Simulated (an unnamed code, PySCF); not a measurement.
# How long does PBE0 take for C6H7PS?

C6H7PS (SMILES C#CP1(=S)C=CCC1) has 15 atoms, and is taken here as neutral and with spin multiplicity 1. An NMR calculation at the PBE0/pcSseg-1 level (185 basis functions) took 59 s in PySCF, on 1 thread of an Arm Neoverse N1.

Neighbour distances: P–S 1.94 Å, C–P 1.77 to 1.86 Å, C–C 1.20 to 1.53 Å, C–H 1.05 to 1.09 Å. Single points, computed with the unnamed code. Hardware for each run: 4 threads of an Arm Neoverse V1.
- r²SCAN-D4 (def2-SVP, 155 functions; no search from other starts): energy −971.73468 hartree
- HF (STO-3G, 55 functions): energy −958.43874 hartree

Another geometry was used too. Neighbour distances: P–S 1.94 Å, C–P 1.77 to 1.85 Å, C–C 1.20 to 1.53 Å, C–H 1.05 to 1.09 Å. NMR calculation with field gradients and fields on a grid, run with PySCF 2.14.0 (with in-house routines). Settings: pcSseg-1 (185 functions); density fitting. PBE0 took 59 s on 1 thread of an Arm Neoverse N1. Result: mean C shielding 93.8 ppm, mean H shielding 28.05 ppm, HOMO–LUMO gap 5.53 eV.

The r²SCAN-D4/def2-SVP run was launched with `dft run input.yaml --threads 4 --pin off --max-ram 7830MiB --events-out events.jsonl --progress --plain --runs-dir runs`.

Times are wall-clock times, each measured once on a shared host, where other jobs can slow it. The unnamed code was a development build of December 2026. Results belong to these settings; their convergence is not shown here.
